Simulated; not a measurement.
The cost of calculations on PtGe

PtGe has 2 atoms, and is taken here as neutral and with spin multiplicity 3, which need not be its ground state. A run at the CCSDT(Q)/def2-TZVPP level (104 basis functions) finished in 66 s, on one NVIDIA H100 GPU and 2 threads of an AMD EPYC 7R13 (Zen 3).

Neighbour distances: Pt–Ge 2.16 Å. Single points, computed with an electronic-structure code. Settings: def2-TZVPP (104 functions); unrestricted; core potential.

Method    Energy (hartree)  Correlation energy (hartree)  Dipole (D)  Wall time  Hardware                                            Notes
PBE       −2196.04303       –                             –           11 s       1 × NVIDIA H100 + 2 threads, AMD EPYC 7R13 (Zen 3)
r²SCAN    −2196.34527       –                             0.41        8.5 s      1 × NVIDIA H100 + 2 threads, AMD EPYC 7R13 (Zen 3)  also forces
HF        −2193.75113       –                             –           30 s       1 thread, AMD EPYC 7R13 (Zen 3)
B3LYP     −2196.39305       –                             –           2.6 s      1 × NVIDIA H100 + 2 threads, AMD EPYC 7R13 (Zen 3)
BHLYP     −2196.13027       –                             –           3.5 s      1 × NVIDIA H100 + 2 threads, AMD EPYC 7R13 (Zen 3)
ωB97M-V   −2196.08947       –                             0.59        5.5 s      1 × NVIDIA H100 + 2 threads, AMD EPYC 7R13 (Zen 3)  also forces
B2PLYP    −2195.68459       –                             –           7.0 s      1 × NVIDIA H100 + 2 threads, AMD EPYC 7R13 (Zen 3)  18 frozen orbitals
RPA@PBE   −2194.34898       −0.64797                      –           6.5 s      1 × NVIDIA H100 + 2 threads, AMD EPYC 7R13 (Zen 3)  18 frozen orbitals
CCSDT(Q)  −2194.20403       −0.45576                      –           66 s       1 × NVIDIA H100 + 2 threads, AMD EPYC 7R13 (Zen 3)  18 frozen orbitals

No ratio to PBE is drawn for the higher levels, because of different settings or searches for a lower state. Some correlated runs don't start from the lowest Hartree–Fock determinant.

The CCSDT(Q) run was launched with:
    dft run in.yaml --threads 2 --pin off --events-out ev --progress --plain --max-ram 16896MiB --backend cuda --devices 0, --max-vram 18GiB

Each time is the wall time of a single run on a shared host, where other jobs can slow it. Other jobs may have used the GPU too. The times of the program are those of a development build of December 2026. Unless noted, its times include a search for a lower state from other starts. Results belong to these settings; their convergence is not shown here.
